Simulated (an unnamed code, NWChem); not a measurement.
# C2H4AuNO: results and run times by method

C2H4AuNO has 9 atoms, and is taken here as neutral and with spin multiplicity 1. A run at the CCSD(T)/def2-TZVP level (188 basis functions) finished in 3.8 min in the unnamed code, on 2 threads of an Arm Neoverse V1, building on an earlier run.

Neighbour distances include: Au–O 1.94 Å, Au–N 1.96 Å, C–N 1.15 Å, C–C 1.45 Å. Single points, computed with the unnamed code. Settings: def2-TZVP (188 functions); no search from other starts; core potential; started from an earlier run. Hardware for each run: 2 threads of an Arm Neoverse V1.

| Method | Energy (hartree) | Correlation energy (hartree) | HOMO–LUMO gap (eV) | Wall time | Notes |
| --- | --- | --- | --- | --- | --- |
| BLYP-D4 | −344.37286 | – | 3.39 | 3.0 s |  |
| revPBE-D4 | −344.47282 | – | 3.39 | 2.8 s |  |
| B97M-V | −344.37709 | – | 3.87 | 14 s |  |
| r²SCAN-D4 | −344.37280 | – | 3.80 | 5.5 s |  |
| HF | −342.24318 | – | 11.53 | 1.9 s |  |
| B3LYP-D4 | −344.48753 | – | 5.16 | 4.0 s |  |
| HSE06-D4 | −344.16946 | – | 4.85 | 4.4 s |  |
| ωB97M-V | −344.25504 | – | 9.83 | 13 s |  |
| B2PLYP | −344.07044 | – | – | 7.0 s | 4 frozen orbitals |
| RPA@PBE | −343.91614 | −1.74828 | – | 8.0 s | 4 frozen orbitals |
| CCSD(T) | −343.47517 | −1.23198 | – | 3.8 min | 4 frozen orbitals |

No ratio to BLYP-D4 is drawn for the higher levels, because of a start from an earlier run.

Another geometry was used too. Neighbour distances include: Au–O 1.94 Å, Au–N 1.95 Å, C–N 1.15 Å, C–C 1.44 Å. Single points with forces, run with NWChem 7.3.0. Settings: core potential. Each one ran with 1 thread of an Intel Xeon Platinum 8488C (Sapphire Rapids).

| Method | Basis | Energy (hartree) | Correlation energy (hartree) | HOMO–LUMO gap (eV) | Dipole (D) | Notes |
| --- | --- | --- | --- | --- | --- | --- |
| PBE | def2-SVP (108 functions) | −343.97083 | – | 3.34 | 7.76 |  |
| MP2 | def2-SVPD (150 functions) | −343.05108 | −1.04645 | – | – | 4 frozen orbitals |

The CCSD(T)/def2-TZVP run was launched with `dft run in.yaml --threads 2 --pin off --events-out ev --progress --plain --max-ram 4352MiB`.

Each time is the wall time of a single run on a host shared with other jobs, which makes it rough. The times of the unnamed code are those of a development build of December 2026. The results hold for the settings shown, and need not be converged.
